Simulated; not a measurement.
# The cost of calculations on CH6O4Si

CH6O4Si (SMILES OC[Si](O)(O)O) has 12 atoms, and is taken here as neutral and with spin multiplicity 1. A run at the CCSD(T)/def2-TZVPP level (281 basis functions) finished in 6.7 min, on 4 threads of an Arm Neoverse V1. Every run below took under ten minutes.

Neighbour distances include: Si–O 1.63 to 1.64 Å, Si–C 1.87 Å, C–O 1.42 Å, O–H 0.96 Å. Single points, run with an electronic-structure code. Each run used 4 threads of an Arm Neoverse V1.

| Method | Basis | Energy (hartree) | Correlation energy (hartree) | HOMO–LUMO gap (eV) | Dipole (D) | Wall time | Notes |
| --- | --- | --- | --- | --- | --- | --- | --- |
| PBE-D4 | def2-TZVPP (281 functions) | −631.91583 | – | 5.38 | 2.42 | 3.1 s | also forces |
| r²SCAN-D4 | def2-TZVPP (281 functions) | −632.23988 | – | 6.39 | 2.50 | 6.0 s | also forces |
| B3LYP-D4 | def2-TZVPP (281 functions) | −632.46894 | – | 7.22 | 2.54 | 6.0 s | also forces |
| PBE0-D4 | def2-TZVPP (281 functions) | −631.94846 | – | 7.85 | – | 3.7 s |  |
| ωB97X-V | def2-TZVPP (281 functions) | −632.27171 | – | 12.20 | – | 9.5 s |  |
| B2PLYP | def2-TZVPP (281 functions) | −632.08717 | – | – | – | 7.5 s | 10 frozen orbitals |
| MP2 | def2-QZVPP (535 functions) | −631.45479 | −1.34998 | – | – | 33 s | 10 frozen orbitals |
| CCSD(T) | def2-TZVPP (281 functions) | −631.39710 | −1.31837 | – | – | 6.7 min | 10 frozen orbitals |

With matching settings and hardware, r²SCAN-D4/def2-TZVPP took about 2.0 times as long as PBE-D4/def2-TZVPP, and B3LYP-D4/def2-TZVPP about 2.0 times. No ratio to PBE-D4/def2-TZVPP is drawn for the other higher levels, since the runs differ in settings.

The CCSD(T)/def2-TZVPP run was launched with `dft run in.yaml --threads 4 --pin off --events-out ev --progress --plain --max-ram 10444MiB`.

Times are wall-clock times, each measured once on a host shared with other jobs, which makes it rough. The program was a development build of December 2026, and later builds may differ in speed. Unless noted, its times include a search for a lower state from other starts. Results belong to these settings; their convergence is not shown here.
